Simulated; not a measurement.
# Timings for CH4GaLiO: HF and r²SCAN

CH4GaLiO has 8 atoms, and is taken here as neutral and with spin multiplicity 1. A run at the r²SCAN-D4/def2-SVP level (89 basis functions) took 1.8 s, on 2 threads of an Arm Neoverse V1.

Neighbour distances include: Ga–O 2.06 Å, Ga–C 2.23 Å, Li–Ga 2.91 Å, Li–O 1.69 Å. Single points, computed with an electronic-structure code. Each one ran with 2 threads of an Arm Neoverse V1.
- r²SCAN-D4 (def2-SVP, 89 functions; no search from other starts): 1.8 s; energy −2047.74887 hartree
- HF (STO-3G, 37 functions): 0.69 s; energy −2021.77737 hartree

No cost ratio is given, since the runs differ in settings.

The r²SCAN-D4/def2-SVP run was launched with `dft run input.yaml --threads 2 --pin off --max-ram 4350MiB --events-out events.jsonl --progress --plain --runs-dir runs`.

Times are wall-clock times, each measured once on a host shared with other jobs, which makes it rough. The program was a development build of December 2026, and later builds may differ in speed. Unless noted, its times include a search for a lower state from other starts. The results hold for the settings shown, and need not be converged.
